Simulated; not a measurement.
# What PBE and CCSD(T) cost for C2H5BO

C2H5BO has 9 atoms, and is taken here as neutral and with spin multiplicity 1. A run at the CCSD(T)/def2-TZVPP level (194 basis functions) took 42 s, on 2 threads of an Arm Neoverse V2. Every run below took under a minute.

Neighbour distances: B–O 1.20 Å, C–C 1.53 Å, B–C 1.53 Å, C–H 1.09 Å. Single points, computed with an electronic-structure code. Settings: def2-TZVPP (194 functions). Each one ran with 2 threads of an Arm Neoverse V2.
- PBE-D4: 1.6 s; energy −179.19788 hartree
- r²SCAN-D4: 3.2 s; energy −179.32174 hartree
- B3LYP-D4: 2.0 s; energy −179.44671 hartree
- PBE0-D4: 2.3 s; energy −179.21346 hartree, HOMO–LUMO gap 9.92 eV
- ωB97M-V: 6.5 s; energy −179.34942 hartree
- CCSD(T) (4 frozen orbitals): 42 s; energy −179.05449 hartree, correlation energy −0.72664 hartree

With matching settings and hardware, r²SCAN-D4 took about 2.0 times as long as PBE-D4, ωB97M-V about 4.2 times and CCSD(T) about 27 times.

The CCSD(T) run was launched with `dft run in.yaml --threads 2 --pin off --events-out ev --progress --plain --max-ram 4352MiB`.

Times are wall-clock times, each measured once on a host shared with other jobs, which makes it rough. The times of the program are those of a development build of December 2026. Unless noted, its times include a search for a lower state from other starts. Results belong to these settings; their convergence is not shown here.
